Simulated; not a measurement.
# The cost of calculations on C2H7O3Sc

C2H7O3Sc has 13 atoms, and is taken here as neutral and with spin multiplicity 1. A run at the r²SCAN-D4/def2-SVP level (136 basis functions) took 2.6 s, on 2 threads of an Arm Neoverse V2. Every run below took under ten seconds.

Neighbour distances include: Sc–O 2.28 Å, C–O 1.20 to 1.42 Å, Sc–H 1.82 Å, O–H 0.97 Å. Single points, run with an electronic-structure code. Each one ran with 2 threads of an Arm Neoverse V2.

| Method | Basis | Energy (hartree) | HOMO–LUMO gap (eV) | Wall time | Notes |
| --- | --- | --- | --- | --- | --- |
| r²SCAN-D4 | def2-SVP (136 functions) | −1066.24039 | 3.35 | 2.6 s | no search from other starts |
| HF | STO-3G (50 functions) | −1052.56174 | – | 0.28 s |  |

No cost ratio is given, since the runs differ in settings.

The r²SCAN-D4/def2-SVP run was launched with `dft run input.yaml --threads 2 --pin off --max-ram 6090MiB --events-out events.jsonl --progress --plain --runs-dir runs`.

Times are wall-clock times, each measured once on a host shared with other jobs, which makes it rough. The program was a development build of December 2026, and later builds may differ in speed. Unless noted, its times include a search for a lower state from other starts. Results belong to these settings; their convergence is not shown here.
